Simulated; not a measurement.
# Timings for Ni8Al7: PBE and r²SCAN

The system is a supercell of composition Ni8Al7. A run at the r²SCAN level (15 atoms, 3×3×3 k mesh) finished in 3.2 s, on one NVIDIA H100 GPU and 2 threads of an AMD EPYC 7R13 (Zen 3). Every run below took under ten seconds.

Cell: 15 atoms, edges of 5.784 Å, angles of 90°, 12.90 Å³ per atom. Single points with forces, run with an electronic-structure code. Settings: no spin polarisation. Hardware for each run: one NVIDIA H100 GPU and 2 threads of an AMD EPYC 7R13 (Zen 3).
- PBE (plane waves to 420 eV with PAW (an earlier set); 6×6×6 mesh): 7.0 s; no gap, largest force 0.007 eV/Å
- r²SCAN (plane waves to 500 eV with PAW (an earlier set); 3×3×3 mesh): 3.2 s; no gap, largest force 0.063 eV/Å

No cost ratio is given, since the runs differ in settings.

Each time is the wall time of a single run on a shared host, where other jobs can slow it. Other jobs may have used the GPU too. The times of the program are those of a development build of December 2026. Results belong to these settings; their convergence is not shown here.
